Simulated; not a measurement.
# What PBE and CCSD(T) cost for CHOSe

CHOSe (SMILES [O-]C=[Se]) has 4 atoms, and is taken here with a charge of −1 and with spin multiplicity 1. A run at the CCSD(T)/def2-TZVPPD level (151 basis functions) finished in 33 s, on 2 threads of an Arm Neoverse V2. Every run below took under a minute.

Neighbour distances: C–Se 1.87 Å, C–O 1.22 Å, C–H 1.11 Å. Single points, computed with an electronic-structure code. Settings: def2-TZVPPD (151 functions). Hardware for each run: 2 threads of an Arm Neoverse V2.

| Method | Energy (hartree) | Correlation energy (hartree) | HOMO–LUMO gap (eV) | Wall time | Notes |
| --- | --- | --- | --- | --- | --- |
| PBE-D4 | −2515.11330 | – | – | 1.6 s |  |
| r²SCAN-D4 | −2515.52190 | – | – | 3.4 s |  |
| B3LYP-D4 | −2515.63461 | – | – | 2.3 s |  |
| PBE0-D4 | −2515.18105 | – | 4.47 | 1.9 s |  |
| ωB97M-V | −2515.42003 | – | – | 8.0 s |  |
| CCSD(T) | −2513.94343 | −0.70620 | – | 33 s | 11 frozen orbitals |

On like hardware and at like settings, r²SCAN-D4 took about 2.1 times as long as PBE-D4, ωB97M-V about 5.0 times and CCSD(T) about 20 times.

The CCSD(T) run was launched with `dft run in.yaml --threads 2 --pin off --events-out ev --progress --plain --max-ram 4352MiB`.

Times are wall-clock times, each measured once on a shared host, where other jobs can slow it. The program was a development build of December 2026, and later builds may differ in speed. Unless noted, its times include a search for a lower state from other starts. The results hold for the settings shown, and need not be converged.
